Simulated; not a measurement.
Timings for C3H8BF: LDA, CCSD(T) and more

C3H8BF (SMILES CCBCF) has 13 atoms, and is taken here as neutral and with spin multiplicity 1. A run at the CCSD(T)/def2-TZVPP level (267 basis functions) took 3.6 min, on 4 threads of an Arm Neoverse V2. Every run below took under five minutes.

Neighbour distances include: C–F 1.39 Å, C–C 1.52 Å, B–C 1.55 to 1.56 Å, C–H 1.09 to 1.10 Å. Single points, run with an electronic-structure code. Each one ran with 4 threads of an Arm Neoverse V2.

Method        Basis                       Energy (hartree)  Correlation energy (hartree)  HOMO–LUMO gap (eV)  Dipole (D)  Wall time  Notes
LDA           def2-TZVPP (267 functions)  −241.84226        –                             4.86                –           1.3 s
BLYP-D4       def2-TZVPP (267 functions)  −243.82934        –                             5.07                –           2.3 s
B97M-V        def2-TZVPP (267 functions)  −243.88633        –                             5.82                –           9.0 s
r²SCAN-D4     def2-TZVPP (267 functions)  −243.77256        –                             5.72                1.16        4.9 s      also forces
CAM-B3LYP-D4  def2-TZVPP (267 functions)  −243.80487        –                             10.13               –           3.3 s
HSE06-D4      def2-TZVPP (267 functions)  −243.61819        –                             6.76                –           3.1 s
PBE0-D4       def2-TZVPP (267 functions)  −243.63237        –                             7.55                –           2.9 s
B2PLYP        def2-TZVPP (267 functions)  −243.71049        –                             –                   –           6.0 s      5 frozen orbitals
MP2           def2-QZVPP (525 functions)  −243.41510        −0.93492                      –                   –           29 s       5 frozen orbitals
RPA@PBE       def2-TZVPP (267 functions)  −243.86852        −1.45009                      –                   –           7.0 s      5 frozen orbitals
CCSD(T)       def2-TZVPP (267 functions)  −243.42117        −0.95220                      –                   –           3.6 min    5 frozen orbitals

At the same numerical settings on the same kind of machine, B2PLYP/def2-TZVPP took about 4.6 times as long as LDA/def2-TZVPP, RPA@PBE/def2-TZVPP about 5.4 times and CCSD(T)/def2-TZVPP about 170 times. No ratio to LDA/def2-TZVPP is drawn for r²SCAN-D4/def2-TZVPP or MP2/def2-QZVPP, since the runs differ in settings.

The CCSD(T)/def2-TZVPP run was launched with:
    dft run in.yaml --threads 4 --pin off --events-out ev --progress --plain --max-ram 10444MiB

Times are wall-clock times, each measured once on a shared host, where other jobs can slow it. The program was a development build of December 2026, and later builds may differ in speed. Unless noted, its times include a search for a lower state from other starts. The results hold for the settings shown, and need not be converged.
